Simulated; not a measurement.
# Ti2Si2: results and run times by method

Ti2Si2 has 4 atoms, and is taken here with a charge of −1 and with spin multiplicity 2. A run at the PBE0-D4/def2-TZVPD level (182 basis functions) finished in 37 s, on 4 threads of an Arm Neoverse V2. Every run below took under a minute.

Neighbour distances: Ti–Ti 2.08 Å, Ti–Si 2.56 Å, Si–Si 2.25 Å. Single points, run with an electronic-structure code. Settings: def2-TZVPD (182 functions); unrestricted; no search from other starts. Each one ran with 4 threads of an Arm Neoverse V2.
- PBE-D4 (started from an earlier run): 23 s; energy −2277.15921 hartree
- r²SCAN-D4 (started from an earlier run): 37 s; energy −2277.74504 hartree
- PBE0-D4: 37 s; energy −2277.19607 hartree

No ratio to PBE-D4 is drawn for r²SCAN-D4 or PBE0-D4, because of different settings or a start from an earlier run. The highest filled level lies above zero in at least one run, where the extra charge is then held only by the finite basis. ⟨S²⟩ of the unrestricted determinant reaches 1.80, against 0.75 for a pure spin state.

The PBE0-D4 run was launched with `dft run in.yaml --threads 4 --pin off --events-out ev --progress --plain --max-ram 4787MiB`.

Times are wall-clock times, each measured once on a shared host, where other jobs can slow it. The times of the program are those of a development build of December 2026. The results hold for the settings shown, and need not be converged.
